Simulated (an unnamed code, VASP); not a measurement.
# How long does HSE06 take for Na3BP2?

The system is a periodic cell of composition Na3BP2. A run at the HSE06 level (24 atoms, 4×2×2 k mesh) needed 5.1 min in the unnamed code, on 6 threads of an AMD EPYC 9R45 (Zen 5).

Cell: 24 atoms, space group P2_1/c, edges of 6.971, 9.229 and 9.112 Å, angles of 90°, 110.9° and 90°, 22.81 Å³ per atom. Single points with forces, stress, DOS, Bader charges, populations and fields on a grid, run with the unnamed code. Settings: no spin polarisation. Each one ran with 6 threads of an AMD EPYC 9R45 (Zen 5).

| Method | Basis | k mesh | Gap (eV) | Pressure (GPa) | Largest force (eV/Å) | Wall time | Notes |
| --- | --- | --- | --- | --- | --- | --- | --- |
| r²SCAN | PAW (an earlier set), 500 eV | 4×4×4 | 2.32 | 0.0 | 0.005 | 85 s | also bands on a path |
| HSE06 | PAW (an earlier set), 420 eV | 4×2×2 | 2.61 | 0.1 | 0.078 | 5.1 min | also bands on a path |
| PBE0 | PAW (an earlier set), 420 eV | 4×2×2 | 3.27 | 0.1 | 0.093 | 2.5 min |  |

No ratio to r²SCAN is drawn for HSE06 or PBE0, since the runs differ in settings.

Starting cell: 24 atoms, space group P2_1/c, edges of 6.995, 9.279 and 9.159 Å, angles of 90°, 111° and 90°, 23.12 Å³ per atom. Relaxation of cell and atoms, computed with the unnamed code. Settings: plane waves to 500 eV with PAW (an earlier set); a 4×2×4 k mesh; no spin polarisation. r²SCAN took 55 s on 6 threads of an AMD EPYC 9R45 (Zen 5). Result: relaxed volume 22.81 Å³/atom, gap 2.32 eV.

Another cell: 24 atoms, space group P1, edges of 7.149, 9.492 and 9.344 Å, angles of 90°, 110.9° and 90°, 24.68 Å³ per atom. Single point with forces and stress, computed with VASP 6.6.1. Settings: plane waves to 420 eV with PAW (B, Na_pv, P); a 2×1×1 k mesh; no spin polarisation; LDA. Result: gap 0.66 eV, pressure 0.0 GPa, largest force 4.342 eV/Å.

The forces show that the atoms are well away from equilibrium.

The HSE06 run was launched with `dft run input.yaml --threads 6 --pin off --max-ram 14336MiB --backend cpu --events-out ev --progress --plain --runs-dir out`.

Times are wall-clock times, each measured once on a shared host, where other jobs can slow it. The times of the unnamed code are those of a development build of December 2026. Gaps are read on the k mesh, which can miss the band edges. The 2×1×1 mesh is coarse, and a denser one would cost more. The results hold for the settings shown, and need not be converged.
